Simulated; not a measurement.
# Re4S8: results and run times by method

The system is a sheet of composition Re4S8. A relaxation of the atoms and part of the cell at the r²SCAN level (12 atoms, 6×6×1 k mesh) needed 4.0 min, on 8 threads of an AMD EPYC 7R43 (Zen 3).

Starting cell: 12 atoms, edges of 6.400, 6.503 and 19.000 Å, angles of 90°, 90° and 61.1°. Relaxations of the atoms and part of the cell, computed with an electronic-structure code. Settings: a 6×6×1 k mesh; no spin polarisation.

| Method | Basis | Gap (eV) | Wall time | Hardware |
| --- | --- | --- | --- | --- |
| LDA | PAW, 420 eV | 1.49 | 58 s | 8 threads, Arm Neoverse V2 |
| PBE | PAW, 420 eV | 1.43 | 46 s | 8 threads, Arm Neoverse V2 |
| r²SCAN | PAW, 500 eV | 1.57 | 4.0 min | 8 threads, AMD EPYC 7R43 (Zen 3) |

No ratio to PBE is drawn for r²SCAN, since the runs differ in hardware and settings.

The r²SCAN run was launched with `dft run input.yaml --threads 8 --pin off --max-ram 20480MiB --backend cpu --events-out ev --progress --plain --runs-dir out`.

Times are wall-clock times, each measured once on a host shared with other jobs, which makes it rough. The times of the program are those of a development build of December 2026. Gaps are read on the k mesh, which can miss the band edges. The results hold for the settings shown, and need not be converged.
